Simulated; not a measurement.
# How long does HSE06 take for Be2B?

The system is a crystal of composition Be2B. A run at the HSE06 level (3 atoms, 10×10×10 k mesh) took 4.0 min, on 2 threads of an Arm Neoverse V1.

Cell: 3 atoms, space group Fm-3m, edges of 3.231 Å, angles of 60°, 7.95 Å³ per atom. Single points with forces and stress, computed with an electronic-structure code. Settings: no spin polarisation.
- PBE (plane waves to 420 eV with PAW; 12×12×12 mesh): 0.30 s on 8 threads of an Arm Neoverse V2; no gap, pressure 0.0 GPa
- r²SCAN (plane waves to 500 eV with PAW; 16×16×16 mesh; also bands on a path, DOS, Bader charges, populations and fields on a grid): 32 s on 1 thread of an Arm Neoverse V1; no gap, pressure 0.1 GPa
- HSE06 (plane waves to 420 eV with PAW; 10×10×10 mesh; also bands on a path, DOS, populations and fields on a grid): 4.0 min on 2 threads of an Arm Neoverse V1; no gap, pressure −0.9 GPa

No ratio to PBE is drawn for r²SCAN or HSE06, since the runs differ in hardware and settings.

Starting cell: 3 atoms, space group Fm-3m, edges of 3.302 Å, angles of 60°, 8.49 Å³ per atom. Relaxations of cell and atoms, computed with an electronic-structure code. Settings: no spin polarisation.
- PBE (plane waves to 420 eV with PAW (an earlier set); 12×12×12 mesh): 3.4 s on 2 threads of an Arm Neoverse V1; relaxed volume 7.95 Å³/atom, no gap
- r²SCAN (plane waves to 500 eV with PAW; 8×8×8 mesh): 4.1 s on 1 thread of an Intel Xeon Platinum 8375C (Ice Lake); relaxed volume 7.94 Å³/atom, no gap

No ratio is drawn from the two times, since the runs differ in hardware and settings.

The HSE06 run was launched with `dft run input.yaml --threads 2 --pin off --max-ram 5120MiB --backend cpu --events-out ev --progress --plain --runs-dir out`.

Times are wall-clock times, each measured once on a shared host, where other jobs can slow it. The program was a development build of December 2026, and later builds may differ in speed. The results hold for the settings shown, and need not be converged.
